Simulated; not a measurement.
What PBEsol and r²SCAN cost for ZnAl2Te4

The system is a crystal of composition ZnAl2Te4. A relaxation of cell and atoms at the r²SCAN+rVV10 level (7 atoms, 4×4×4 k mesh) needed 1.9 min, on 4 threads of an Arm Neoverse N1. Every run below took under five minutes.

Starting cell: 7 atoms, space group P-42m, edges of 5.938, 5.938 and 6.076 Å, angles of 90°, 30.60 Å³ per atom. Relaxation of cell and atoms, run with an electronic-structure code. Further output: fields on a grid. Settings: plane waves to 500 eV with PAW; a 4×4×4 k mesh; no spin polarisation. r²SCAN+rVV10 took 1.9 min on 4 threads of an Arm Neoverse N1. Result: relaxed volume 31.23 Å³/atom, gap 1.25 eV.

Starting cell: 7 atoms, edges of 5.958, 5.899 and 5.984 Å, angles of 89.3°, 89.9° and 88.9°, 30.04 Å³ per atom. Relaxation of cell and atoms, computed with an electronic-structure code. Settings: plane waves to 420 eV with PAW; a 4×4×4 k mesh; no spin polarisation. PBEsol took 50 s on 4 threads of an Arm Neoverse V2. Result: relaxed volume 29.75 Å³/atom, gap 1.48 eV.

The r²SCAN+rVV10 run was launched with:
    dft run input.yaml --threads 4 --pin off --max-ram 4608MiB --backend cpu --events-out ev --progress --plain --runs-dir out

Times are wall-clock times, each measured once on a shared host, where other jobs can slow it. The times of the program are those of a development build of December 2026. Gaps are read on the k mesh, which can miss the band edges. Results belong to these settings; their convergence is not shown here.
